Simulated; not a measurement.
# What r²SCAN and CCSD(T) cost for C5H4ClF

C5H4ClF (SMILES FC1=CCC=C1Cl) has 11 atoms, and is taken here as neutral and with spin multiplicity 1. A run at the CCSD(T)/def2-SVP level (122 basis functions) finished in 33 s, on 2 threads of an AMD EPYC 7R43 (Zen 3). Every run below took under a minute.

Neighbour distances: C–Cl 1.72 Å, C–F 1.33 Å, C–C 1.35 to 1.51 Å, C–H 1.09 to 1.11 Å. Single points, computed with an electronic-structure code. Each one ran with 2 threads of an AMD EPYC 7R43 (Zen 3).

| Method | Basis | Energy (hartree) | Correlation energy (hartree) | Wall time | Notes |
| --- | --- | --- | --- | --- | --- |
| MP2 | def2-TZVPP (284 functions) | −751.90785 | −1.22520 | 15 s | 11 frozen orbitals |
| CCSD(T) | def2-SVP (122 functions) | −751.23727 | −1.05122 | 33 s | 11 frozen orbitals |

No cost ratio is given, since the runs differ in settings.

Another geometry was used too. Neighbour distances: C–Cl 1.71 Å, C–F 1.33 Å, C–C 1.34 to 1.49 Å, C–H 1.07 to 1.09 Å. Single point, run with an electronic-structure code. Settings: def2-SVP (122 functions); no search from other starts. r²SCAN-D4 took 3.3 s on 2 threads of an AMD EPYC 7R43 (Zen 3). Result: energy −752.38997 hartree.

The CCSD(T)/def2-SVP run was launched with `dft run input.yaml --threads 2 --pin off --max-ram 4350MiB --events-out events.jsonl --progress --plain --runs-dir runs`.

Each time is the wall time of a single run on a host shared with other jobs, which makes it rough. The program was a development build of December 2026, and later builds may differ in speed. Unless noted, its times include a search for a lower state from other starts. Results belong to these settings; their convergence is not shown here.
